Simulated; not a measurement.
# How long does CCSD(T) take for WNH3O3?

WNH3O3 has 8 atoms, and is taken here as neutral and with spin multiplicity 1. A run at the CCSD(T)/def2-SVP level (103 basis functions) took 16 s, on 2 threads of an Arm Neoverse V2. Every run below took under a minute.

Neighbour distances: W–O 1.71 to 1.89 Å, W–N 1.75 Å, O–H 0.96 Å, N–H 1.02 Å. Single points, computed with an electronic-structure code. Settings: core potential. Each one ran with 2 threads of an Arm Neoverse V2.
- MP2 (def2-TZVPP, 222 functions; 4 frozen orbitals): 4.5 s; energy −348.88227 hartree, correlation energy −1.44678 hartree
- CCSD(T) (def2-SVP, 103 functions; 4 frozen orbitals): 16 s; energy −348.16765 hartree, correlation energy −1.12766 hartree

No ratio is drawn from the two times, since the runs differ in settings.

The CCSD(T)/def2-SVP run was launched with `dft run input.yaml --threads 2 --pin off --max-ram 5220MiB --events-out events.jsonl --progress --plain --runs-dir runs`.

Times are wall-clock times, each measured once on a shared host, where other jobs can slow it. The times of the program are those of a development build of December 2026. Unless noted, its times include a search for a lower state from other starts. The results hold for the settings shown, and need not be converged.
